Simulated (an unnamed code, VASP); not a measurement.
# RbInF3: PBEsol and r²SCAN

The system is a crystal of composition RbInF3. A relaxation of cell and atoms at the r²SCAN+rVV10 level (10 atoms, 4×4×4 k mesh) needed 85 min in VASP, with 1 MPI rank on an AMD EPYC (Zen 5).

Starting cell: 10 atoms, space group R-3c, edges of 6.369 Å, angles of 60.3°, 18.40 Å³ per atom. Relaxation of cell and atoms, computed with VASP 6.6.1. Settings: plane waves to 660 eV with PAW (F, In_d, Rb_sv); a 4×4×4 k mesh; no spin polarisation. r²SCAN+rVV10 took 85 min with 1 MPI rank on an AMD EPYC (Zen 5). Result: relaxed volume 18.17 Å³/atom, no gap.

The time of r²SCAN+rVV10 includes a first relaxation with PBE, which took 21 min.

Starting cell: 10 atoms, space group R3c, edges of 6.603 Å, angles of 58.7°, 19.77 Å³ per atom. Relaxation of cell and atoms, run with the unnamed code. Settings: plane waves to 420 eV with PAW; a 4×4×4 k mesh; no spin polarisation; PBEsol. Result: relaxed volume 18.40 Å³/atom, no gap.

Each step of the r²SCAN+rVV10 run was launched with `mpirun -np 1 vasp_std > vasp.out`.

Each time is the wall time of a single run on a host shared with other jobs, which makes it rough. The unnamed code was a development build of December 2026. The results hold for the settings shown, and need not be converged.
